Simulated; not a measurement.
# How long does r²SCAN take for C4H4F?

C4H4F (SMILES FC1C2[CH+]C12) has 9 atoms, and is taken here with a charge of +1 and with spin multiplicity 1. A run at the r²SCAN-D4/def2-SVP level (90 basis functions) finished in 1.5 s, on 1 thread of an Intel Xeon Platinum 8488C (Sapphire Rapids).

Neighbour distances: C–F 1.32 Å, C–C 1.38 to 1.74 Å, C–H 1.07 to 1.09 Å. Single points, computed with an electronic-structure code. Each run used 1 thread of an Intel Xeon Platinum 8488C (Sapphire Rapids).
- r²SCAN-D4 (def2-SVP, 90 functions; no search from other starts): 1.5 s; energy −253.94951 hartree
- HF (STO-3G, 29 functions): 0.20 s; energy −249.64094 hartree

No ratio is drawn from the two times, since the runs differ in settings.

The r²SCAN-D4/def2-SVP run was launched with `dft run input.yaml --threads 1 --pin off --max-ram 2610MiB --events-out events.jsonl --progress --plain --runs-dir runs`.

Each time is the wall time of a single run on a host shared with other jobs, which makes it rough. The times of the program are those of a development build of December 2026. Unless noted, its times include a search for a lower state from other starts. Results belong to these settings; their convergence is not shown here.
